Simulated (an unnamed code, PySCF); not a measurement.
What r²SCAN and CCSD(T) cost for CH10Ge2Si

CH10Ge2Si (SMILES [CH3][GeH]([SiH3])[GeH3]) has 14 atoms, and is taken here as neutral and with spin multiplicity 1. A run at the CCSD(T)/def2-SVP level (146 basis functions) finished in 28 s in the unnamed code, on 4 threads of an Arm Neoverse V2.

Neighbour distances include: Ge–Ge 2.44 Å, Ge–Si 2.40 Å, Ge–C 1.98 Å, Ge–H 1.54 to 1.55 Å. Single points, computed with the unnamed code. Hardware for each run: 4 threads of an Arm Neoverse V2.

Method   Basis                       Energy (hartree)  Correlation energy (hartree)  Wall time  Notes
MP2      def2-TZVPP (309 functions)  −4484.22950       −0.83960                      7.8 s      24 frozen orbitals
CCSD(T)  def2-SVP (146 functions)    −4483.51349       −0.79966                      28 s       24 frozen orbitals

No ratio is drawn from the two times, since the runs differ in settings.

Another geometry was used too. Neighbour distances include: Ge–Ge 2.41 Å, Ge–Si 2.35 Å, Ge–C 1.98 Å, Ge–H 1.50 to 1.53 Å. TDDFT calculation with polarisability and fields on a grid, computed with PySCF 2.14.0 (with in-house routines). Settings: def2-SVPD (200 functions); density fitting; PBE0 (6 singlets and 2 triplets). Result: lowest singlet excitation 6.72 eV, HOMO–LUMO gap 7.66 eV.

Another geometry was used too. Neighbour distances include: Ge–Ge 2.40 Å, Ge–Si 2.35 Å, Ge–C 1.99 Å, Ge–H 1.50 to 1.53 Å. Single point, computed with the unnamed code. Settings: def2-SVP (146 functions); no search from other starts. r²SCAN-D4 took 2.2 s on 4 threads of an Arm Neoverse V2. Result: energy −4486.91217 hartree.

The CCSD(T)/def2-SVP run was launched with:
    dft run input.yaml --threads 4 --pin off --max-ram 7830MiB --events-out events.jsonl --progress --plain --runs-dir runs

Times are wall-clock times, each measured once on a shared host, where other jobs can slow it. The times of the unnamed code are those of a development build of December 2026. Unless noted, its times include a search for a lower state from other starts. The results hold for the settings shown, and need not be converged.
